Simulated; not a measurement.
# Timings for AlGeH6OCl: PBE and B3LYP

AlGeH6OCl has 10 atoms, and is taken here as neutral and with spin multiplicity 1. A geometry optimisation at the B3LYP-D4/def2-SVP level (112 basis functions) took 13 s, on 4 threads of an Intel Xeon 6975P-C (Granite Rapids). Every run below took under a minute.

Neighbour distances at the start include: Ge–O 1.78 Å, Al–O 1.71 Å, Ge–H 1.54 to 1.55 Å, Cl–H 1.33 Å. No bond of normal length joins AlGeH5O and HCl, which come within 2.20 Å. Geometry optimisation, run with an electronic-structure code. Settings: def2-SVP (112 functions). B3LYP-D4 took 13 s on 4 threads of an Intel Xeon 6975P-C (Granite Rapids). Result: energy −2858.07481 hartree, dipole 3.19 D.

Neighbour distances at the start include: Ge–O 1.79 Å, Al–O 1.73 Å, Ge–H 1.55 to 1.56 Å, Cl–H 1.34 Å. No bond of normal length joins AlGeH5O and HCl, which come within 2.20 Å. Geometry optimisation, computed with an electronic-structure code. Settings: def2-SVP (112 functions). PBE took 22 s on 2 threads of an Arm Neoverse V2. Result: energy −2857.23190 hartree, dipole 3.41 D.

The B3LYP-D4 run was launched with `dft run input.yaml --threads 4 --pin off --max-ram 5120MiB --backend cpu --events-out ev --progress --plain --runs-dir out`.

Times are wall-clock times, each measured once on a host shared with other jobs, which makes it rough. The times of the program are those of a development build of December 2026. Unless noted, its times include a search for a lower state from other starts. The results hold for the settings shown, and need not be converged.
